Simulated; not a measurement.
# C12H16S2Ti: results and run times by method

C12H16S2Ti has 31 atoms, and is taken here as neutral and with spin multiplicity 1. A run at the CCSD(T)/def2-SVP level (315 basis functions) needed 44 s, on one NVIDIA H100 GPU and 2 threads of an AMD EPYC 7R13 (Zen 3), building on an earlier run. Every run below took under a minute.

Neighbour distances include: Ti–S 2.39 to 2.41 Å, Ti–C 2.35 to 2.46 Å, C–C 1.42 to 1.50 Å, S–H 1.36 Å. Single points, run with an electronic-structure code. Settings: no search from other starts. Each one ran with one NVIDIA H100 GPU and 2 threads of an AMD EPYC 7R13 (Zen 3).
- PBE-D4 (def2-SVP, 315 functions; started from an earlier run): 3.5 s; energy −2111.08141 hartree, HOMO–LUMO gap 2.08 eV
- r²SCAN-D4 (def2-TZVP, 587 functions; density fitting; started from an earlier run): 4.0 s; energy −2112.75186 hartree, HOMO–LUMO gap 2.39 eV
- HF (STO-3G, 112 functions): 1.6 s; energy −2084.47961 hartree, HOMO–LUMO gap 11.68 eV
- PBE0-D4 (def2-SVP, 315 functions; started from an earlier run): 2.4 s; energy −2111.21072 hartree, HOMO–LUMO gap 3.96 eV
- MP2 (def2-TZVP, 587 functions; 27 frozen orbitals; started from an earlier run): 7.0 s; energy −2110.21252 hartree, correlation energy −2.78407 hartree
- CCSD(T) (def2-SVP, 315 functions; 27 frozen orbitals; started from an earlier run): 44 s; energy −2109.04606 hartree, correlation energy −2.49369 hartree

No ratio to PBE-D4/def2-SVP is drawn for the higher levels, because of different settings or a start from an earlier run.

The CCSD(T)/def2-SVP run was launched with `dft run in.yaml --threads 2 --pin off --events-out ev --progress --plain --max-ram 22528MiB --backend cuda --devices 0, --max-vram 18GiB`.

Times are wall-clock times, each measured once on a shared host, where other jobs can slow it. Other jobs may have used the GPU too. The times of the program are those of a development build of December 2026. Results belong to these settings; their convergence is not shown here.
